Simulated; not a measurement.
C2H6Sn: results and run times by method

C2H6Sn has 9 atoms, and is taken here as neutral and with spin multiplicity 3, which need not be its ground state. A run at the PBE0-D4/def2-TZVP level (148 basis functions) took 2.2 s, on 4 threads of an Arm Neoverse V1.

Neighbour distances: Sn–C 2.13 Å, C–C 1.33 Å, Sn–H 1.71 Å, C–H 1.09 Å. Single points, run with an electronic-structure code. Settings: def2-TZVP (148 functions); unrestricted; no search from other starts; core potential. Each run used 4 threads of an Arm Neoverse V1.

Method     Energy (hartree)  Wall time  Notes
PBE-D4     −293.81190        1.7 s      started from an earlier run
r²SCAN-D4  −293.96796        3.5 s      started from an earlier run
PBE0-D4    −293.84179        2.2 s

No ratio to PBE-D4 is drawn for r²SCAN-D4 or PBE0-D4, because of different settings or a start from an earlier run.

The PBE0-D4 run was launched with:
    dft run in.yaml --threads 4 --pin off --events-out ev --progress --plain --max-ram 3916MiB

Times are wall-clock times, each measured once on a host shared with other jobs, which makes it rough. The program was a development build of December 2026, and later builds may differ in speed. Results belong to these settings; their convergence is not shown here.
